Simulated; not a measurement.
# Timings for Cd2TeSe: PBE, G₀W₀@PBE and more

The system is a crystal of composition Cd2TeSe. A run at the G₀W₀@PBE level (4 atoms, 6×6×2 k mesh) took 15 min, on 2 threads of an Arm Neoverse V2.

Cell: 4 atoms, space group P3m1, edges of 4.487, 4.487 and 7.339 Å, angles of 90°, 90° and 120°, 32.00 Å³ per atom. Single points, run with an electronic-structure code. Settings: no spin polarisation.

| Method | Basis | k mesh | Gap (eV) | Pressure (GPa) | Largest force (eV/Å) | Wall time | Hardware | Notes |
| --- | --- | --- | --- | --- | --- | --- | --- | --- |
| PBE | PAW, 420 eV | 6×6×4 | 0.21 | 1.2 | 0.016 | 4.3 s | 4 threads, Arm Neoverse V2 | also forces, stress, bands on a path and fields on a grid |
| PBEsol | PAW, 420 eV | 6×6×2 | 0.10 | −1.3 | 0.025 | 3.7 s | 4 threads, Arm Neoverse N1 | also forces and stress |
| r²SCAN | PAW, 500 eV | 6×6×4 | 0.67 | 0.0 | 0.001 | 8.1 s | 4 threads, Arm Neoverse V2 | also forces, stress and bands on a path |
| HSE06 | PAW, 420 eV | 6×6×2 | 1.04 | 0.1 | 0.018 | 85 s | 4 threads, Arm Neoverse N1 | also forces and stress |
| PBE0 | PAW, 420 eV | 6×6×2 | 1.65 | 0.0 | 0.019 | 3.2 min | 2 threads, Arm Neoverse V1 | also forces, stress, bands on a path and fields on a grid |
| G₀W₀@PBE | PAW, 420 eV | 6×6×2 | 0.71 | – | – | 15 min | 2 threads, Arm Neoverse V2 | 382 empty bands; screening to 120 eV; contour deformation |

With matching settings and hardware, HSE06 took about 23 times as long as PBEsol. No ratio to PBEsol is drawn for r²SCAN, PBE0 or G₀W₀@PBE, since the runs differ in hardware and settings. The gap is 0.94 eV wider with HSE06 than with PBEsol. The 0.71 eV of G₀W₀@PBE is a quasiparticle gap; its starting point has 0.21 eV.

Starting cell: 4 atoms, space group P3m1, edges of 4.531, 4.531 and 7.413 Å, angles of 90°, 90° and 120°, 32.96 Å³ per atom. Relaxation of cell and atoms, computed with an electronic-structure code. Settings: plane waves to 500 eV with PAW; a 6×6×4 k mesh; no spin polarisation. r²SCAN took 46 s on 2 threads of an Arm Neoverse V1. Result: relaxed volume 32.03 Å³/atom, gap 0.66 eV.

The G₀W₀@PBE run was launched with `dft run input.yaml --threads 2 --pin off --max-ram 2211MiB --backend cpu --events-out ev --progress --plain --runs-dir out`.

Each time is the wall time of a single run on a host shared with other jobs, which makes it rough. The times of the program are those of a development build of December 2026. Gaps are read on the k mesh, which can miss the band edges. The results hold for the settings shown, and need not be converged.
